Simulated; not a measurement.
# How long does PBE0 take for Li3Se?

Li3Se has 4 atoms, and is taken here as neutral and with spin multiplicity 2. A run at the PBE0-D4/def2-TZVP level (90 basis functions) took 1.9 s, on 4 threads of an Arm Neoverse V2. Every run below took under ten seconds.

Neighbour distances: Li–Se 2.29 Å. Single points, computed with an electronic-structure code. Settings: def2-TZVP (90 functions); unrestricted. Hardware for each run: 4 threads of an Arm Neoverse V2.
- PBE-D4 (no search from other starts; started from an earlier run): 0.95 s; energy −2423.77092 hartree
- r²SCAN-D4 (no search from other starts; started from an earlier run): 2.7 s; energy −2424.17447 hartree
- PBE0-D4: 1.9 s; energy −2423.85882 hartree

No ratio to PBE-D4 is drawn for r²SCAN-D4 or PBE0-D4, because of different settings or a start from an earlier run.

The PBE0-D4 run was launched with `dft run in.yaml --threads 4 --pin off --events-out ev --progress --plain --max-ram 3916MiB`.

Each time is the wall time of a single run on a host shared with other jobs, which makes it rough. The program was a development build of December 2026, and later builds may differ in speed. Unless noted, its times include a search for a lower state from other starts. Results belong to these settings; their convergence is not shown here.
